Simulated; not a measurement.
# Timings for C4H5F3OSi: r²SCAN, CCSD(T) and more

C4H5F3OSi (SMILES CC(=CC=O)[Si](F)(F)F) has 14 atoms, and is taken here as neutral and with spin multiplicity 1. A run at the CCSD(T)/def2-SVP level (155 basis functions) finished in 71 s, on 4 threads of an Arm Neoverse V1.

Neighbour distances include: Si–F 1.60 Å, Si–C 1.85 Å, C–O 1.21 Å, C–C 1.35 to 1.50 Å. Single points, computed with an electronic-structure code. Hardware for each run: 4 threads of an Arm Neoverse V1.
- MP2 (def2-TZVPP, 360 functions; 13 frozen orbitals): 15 s; energy −818.66016 hartree, correlation energy −1.72707 hartree
- CCSD(T) (def2-SVP, 155 functions; 13 frozen orbitals): 71 s; energy −817.59778 hartree, correlation energy −1.43311 hartree

No cost ratio is given, since the runs differ in settings.

Another geometry was used too. Neighbour distances include: Si–F 1.58 to 1.59 Å, Si–C 1.87 Å, C–O 1.21 Å, C–C 1.35 to 1.49 Å. Single point, computed with an electronic-structure code. Settings: def2-SVP (155 functions); no search from other starts. r²SCAN-D4 took 2.2 s on 4 threads of an Arm Neoverse V1. Result: energy −819.07093 hartree.

The CCSD(T)/def2-SVP run was launched with `dft run input.yaml --threads 4 --pin off --max-ram 7830MiB --events-out events.jsonl --progress --plain --runs-dir runs`.

Times are wall-clock times, each measured once on a shared host, where other jobs can slow it. The program was a development build of December 2026, and later builds may differ in speed. Unless noted, its times include a search for a lower state from other starts. The results hold for the settings shown, and need not be converged.
